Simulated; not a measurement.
# What HF and r²SCAN cost for C4H5Li

C4H5Li (SMILES [Li][C](=C)C=C) has 10 atoms, and is taken here as neutral and with spin multiplicity 1. A run at the r²SCAN-D4/def2-SVP level (90 basis functions) needed 2.1 s, on 2 threads of an Arm Neoverse V1. Every run below took under ten seconds.

Neighbour distances: C–C 1.33 to 1.46 Å, Li–C 1.90 Å, C–H 1.08 to 1.09 Å. Single points, run with an electronic-structure code. Each run used 2 threads of an Arm Neoverse V1.
- r²SCAN-D4 (def2-SVP, 90 functions; no search from other starts): 2.1 s; energy −162.64949 hartree
- HF (STO-3G, 30 functions): 0.12 s; energy −159.73027 hartree

No ratio is drawn from the two times, since the runs differ in settings.

The r²SCAN-D4/def2-SVP run was launched with `dft run input.yaml --threads 2 --pin off --max-ram 4350MiB --events-out events.jsonl --progress --plain --runs-dir runs`.

Each time is the wall time of a single run on a host shared with other jobs, which makes it rough. The program was a development build of December 2026, and later builds may differ in speed. Unless noted, its times include a search for a lower state from other starts. The results hold for the settings shown, and need not be converged.
